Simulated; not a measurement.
# What HF and r²SCAN cost for CH5GaSn

CH5GaSn (SMILES [CH3][Sn][GaH2]) has 8 atoms, and is taken here as neutral and with spin multiplicity 1. A run at the r²SCAN-D4/def2-SVP level (97 basis functions) finished in 1.2 s, on 2 threads of an Intel Xeon 6975P-C (Granite Rapids).

Neighbour distances: Ga–Sn 2.72 Å, Sn–C 2.24 Å, Ga–H 1.65 Å, C–H 1.09 Å. Single points, computed with an electronic-structure code. Each run used 2 threads of an Intel Xeon 6975P-C (Granite Rapids).
- r²SCAN-D4 (def2-SVP, 97 functions; no search from other starts; core potential): 1.2 s; energy −2179.98329 hartree, HOMO–LUMO gap 1.36 eV
- HF (STO-3G, 55 functions): 2.6 s; energy −7904.42563 hartree

No cost ratio is given, since the runs differ in settings.

The r²SCAN-D4/def2-SVP run was launched with `dft run input.yaml --threads 2 --pin off --max-ram 4350MiB --events-out events.jsonl --progress --plain --runs-dir runs`.

Times are wall-clock times, each measured once on a shared host, where other jobs can slow it. The times of the program are those of a development build of December 2026. Unless noted, its times include a search for a lower state from other starts. The results hold for the settings shown, and need not be converged.
